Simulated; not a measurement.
# Timings for CH6BNS: PBE, CCSD(T) and more

CH6BNS has 10 atoms, and is taken here as neutral and with spin multiplicity 1. A run at the CCSD(T)/def2-TZVPP level (219 basis functions) took 59 s, on 4 threads of an Arm Neoverse V1. Every run below took under a minute.

Neighbour distances include: C–N 1.40 Å, B–N 1.23 Å, S–H 1.34 to 1.35 Å, C–H 1.09 Å. No bond of normal length joins CH4BN and H2S, which come within 2.44 Å. The geometry need not be a minimum. Single points, run with an electronic-structure code. Hardware for each run: 4 threads of an Arm Neoverse V1.

| Method | Basis | Energy (hartree) | Correlation energy (hartree) | HOMO–LUMO gap (eV) | Wall time | Notes |
| --- | --- | --- | --- | --- | --- | --- |
| BLYP-D4 | def2-TZVPP (219 functions) | −519.52369 | – | – | 1.6 s |  |
| PBE-D4 | def2-TZVPP (219 functions) | −519.22708 | – | – | 1.4 s |  |
| B97M-V | def2-TZVPP (219 functions) | −519.46193 | – | – | 6.5 s |  |
| r²SCAN-D4 | def2-TZVPP (219 functions) | −519.45853 | – | – | 3.1 s |  |
| HF | STO-3G (30 functions) | −512.15013 | – | – | 0.10 s |  |
| B3LYP-D4 | def2-TZVPP (219 functions) | −519.60612 | – | – | 2.3 s |  |
| PBE0-D4 | def2-TZVPP (219 functions) | −519.27304 | – | 7.73 | 2.2 s |  |
| ωB97M-V | def2-TZVPP (219 functions) | −519.47649 | – | – | 5.5 s |  |
| B2PLYP | def2-TZVPP (219 functions) | −519.32948 | – | – | 3.4 s | 8 frozen orbitals |
| MP2 | def2-QZVPP (421 functions) | −518.81625 | −0.71912 | – | 16 s | 8 frozen orbitals |
| RPA@PBE | def2-TZVPP (219 functions) | −519.17211 | −1.13322 | – | 3.7 s | 8 frozen orbitals |
| CCSD(T) | def2-TZVPP (219 functions) | −518.82577 | −0.74596 | – | 59 s | 8 frozen orbitals |

At the same numerical settings on the same kind of machine, B2PLYP/def2-TZVPP took about 2.4 times as long as PBE-D4/def2-TZVPP, RPA@PBE/def2-TZVPP about 2.6 times and CCSD(T)/def2-TZVPP about 42 times. No ratio to PBE-D4/def2-TZVPP is drawn for MP2/def2-QZVPP, since the runs differ in settings.

The CCSD(T)/def2-TZVPP run was launched with `dft run in.yaml --threads 4 --pin off --events-out ev --progress --plain --max-ram 9574MiB`.

Each time is the wall time of a single run on a shared host, where other jobs can slow it. The times of the program are those of a development build of December 2026. Unless noted, its times include a search for a lower state from other starts. Results belong to these settings; their convergence is not shown here.
